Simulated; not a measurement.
What HF and r²SCAN cost for CH6AlMgSi

CH6AlMgSi has 10 atoms, and is taken here as neutral and with spin multiplicity 2. A run at the r²SCAN-D4/def2-SVP level (98 basis functions) took 17 s, on 2 threads of an Intel Xeon at 2.5 GHz (Skylake/Cascade Lake). Every run below took under a minute.

Neighbour distances include: Mg–Si 2.55 Å, Mg–Al 2.78 Å, Si–C 1.87 Å, Al–C 2.05 Å. Single points, run with an electronic-structure code. Settings: unrestricted. Each one ran with 2 threads of an Intel Xeon at 2.5 GHz (Skylake/Cascade Lake).

Method     Basis                    Energy (hartree)  Wall time  Notes
r²SCAN-D4  def2-SVP (98 functions)  −773.25297        17 s       no search from other starts
HF         STO-3G (38 functions)    −762.51602        4.5 s

No cost ratio is given, since the runs differ in settings. A busy host probably lengthened the run of HF/STO-3G.

The r²SCAN-D4/def2-SVP run was launched with:
    dft run input.yaml --threads 2 --pin off --max-ram 4350MiB --events-out events.jsonl --progress --plain --runs-dir runs

Times are wall-clock times, each measured once on a host shared with other jobs, which makes it rough. The times of the program are those of a development build of December 2026. Unless noted, its times include a search for a lower state from other starts. Results belong to these settings; their convergence is not shown here.
